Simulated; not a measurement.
# Timings for CH3F4NbO: MP2 and CCSD(T)

CH3F4NbO has 10 atoms, and is taken here as neutral and with spin multiplicity 1. A run at the CCSD(T)/def2-SVP level (130 basis functions) took 93 s, on 2 threads of an Arm Neoverse V1. Every run below took under five minutes.

Neighbour distances include: Nb–F 1.86 to 1.88 Å, Nb–O 2.23 Å, Nb–C 2.14 Å, C–O 1.43 Å. Single points, run with an electronic-structure code. Settings: core potential. Each run used 2 threads of an Arm Neoverse V1.

| Method | Basis | Energy (hartree) | Correlation energy (hartree) | Wall time | Notes |
| --- | --- | --- | --- | --- | --- |
| MP2 | def2-TZVPP (284 functions) | −570.94912 | −1.88382 | 13 s | 6 frozen orbitals |
| CCSD(T) | def2-SVP (130 functions) | −569.84673 | −1.45183 | 93 s | 6 frozen orbitals |

No ratio is drawn from the two times, since the runs differ in settings.

The CCSD(T)/def2-SVP run was launched with `dft run input.yaml --threads 2 --pin off --max-ram 6090MiB --events-out events.jsonl --progress --plain --runs-dir runs`.

Times are wall-clock times, each measured once on a shared host, where other jobs can slow it. The times of the program are those of a development build of December 2026. Unless noted, its times include a search for a lower state from other starts. The results hold for the settings shown, and need not be converged.
